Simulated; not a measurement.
# C2O2S at 11 levels of theory: results, times and hardware

C2O2S (SMILES O=C=S.[C-]#[O+]) has 5 atoms, and is taken here as neutral and with spin multiplicity 1. A run at the CCSD(T)/def2-TZVPPD level (205 basis functions) took 48 s, on 4 threads of an Arm Neoverse V1. Every run below took under a minute.

Neighbour distances: C–S 1.56 Å, C–O 1.12 to 1.15 Å. No bond of normal length joins CO and COS, which come within 3.45 Å. Single points, computed with an electronic-structure code. Each run used 4 threads of an Arm Neoverse V1.

| Method | Basis | Energy (hartree) | Correlation energy (hartree) | HOMO–LUMO gap (eV) | Wall time | Notes |
| --- | --- | --- | --- | --- | --- | --- |
| BLYP-D4 | def2-TZVPPD (205 functions) | −624.95158 | – | – | 1.5 s |  |
| PBE-D4 | def2-TZVPPD (205 functions) | −624.55636 | – | – | 1.4 s |  |
| B97M-V | def2-TZVPPD (205 functions) | −624.82381 | – | – | 4.3 s |  |
| r²SCAN-D4 | def2-TZVPPD (205 functions) | −624.82215 | – | – | 2.6 s |  |
| HF | STO-3G (29 functions) | −615.62730 | – | – | 0.10 s |  |
| HSE06-D4 | def2-TZVPPD (205 functions) | −624.55516 | – | – | 2.2 s |  |
| PBE0-D4 | def2-TZVPPD (205 functions) | −624.57267 | – | 7.75 | 1.9 s |  |
| ωB97M-V | def2-TZVPPD (205 functions) | −624.89389 | – | – | 5.5 s |  |
| B2PLYP | def2-TZVPPD (205 functions) | −624.69447 | – | – | 3.2 s | 9 frozen orbitals |
| MP2 | def2-QZVPPD (337 functions) | −624.11356 | −0.96694 | – | 7.5 s | 9 frozen orbitals |
| CCSD(T) | def2-TZVPPD (205 functions) | −624.08323 | −0.95646 | – | 48 s | 9 frozen orbitals |

With matching settings and hardware, ωB97M-V/def2-TZVPPD took about 4.1 times as long as PBE-D4/def2-TZVPPD, B2PLYP/def2-TZVPPD about 2.3 times and CCSD(T)/def2-TZVPPD about 35 times. No ratio to PBE-D4/def2-TZVPPD is drawn for MP2/def2-QZVPPD, since the runs differ in settings.

The CCSD(T)/def2-TZVPPD run was launched with `dft run in.yaml --threads 4 --pin off --events-out ev --progress --plain --max-ram 9574MiB`.

Each time is the wall time of a single run on a shared host, where other jobs can slow it. The times of the program are those of a development build of December 2026. Unless noted, its times include a search for a lower state from other starts. Results belong to these settings; their convergence is not shown here.
